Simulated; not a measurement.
# The cost of calculations on Zn2O5

The system is a crystal of composition Zn2O5. A run at the r²SCAN level (14 atoms, 12×12×2 k mesh) needed 3.7 min, on 1 thread of an Intel Xeon at 2.7 GHz. Every run below took under five minutes.

Cell: 14 atoms, space group P-3m1, edges of 3.393, 3.393 and 23.784 Å, angles of 90°, 90° and 120°, 16.94 Å³ per atom. Single points with forces, stress and populations, run with an electronic-structure code. Settings: spin-polarised. Hardware for each run: 1 thread of an Intel Xeon at 2.7 GHz.

| Method | Basis | k mesh | Gap (eV) | Pressure (GPa) | Largest force (eV/Å) | Net moment (μB) | Wall time |
| --- | --- | --- | --- | --- | --- | --- | --- |
| PBE | PAW, 420 eV | 6×6×1 | 0.36 | 0.0 | 0.002 | 2.00 | 27 s |
| r²SCAN | PAW, 500 eV | 12×12×2 | 0.91 | −3.3 | 0.882 | 2.00 | 3.7 min |

No cost ratio is given, since the runs differ in settings.

The r²SCAN run was launched with `dft run input.yaml --threads 1 --pin off --max-ram 2560MiB --backend cpu --events-out ev --progress --plain --runs-dir out`.

Times are wall-clock times, each measured once on a host shared with other jobs, which makes it rough. The times of the program are those of a development build of December 2026. With spin, its times can include a search for a lower state. Gaps are read on the k mesh, which can miss the band edges. Some runs may not have reached the lowest state. Results belong to these settings; their convergence is not shown here.
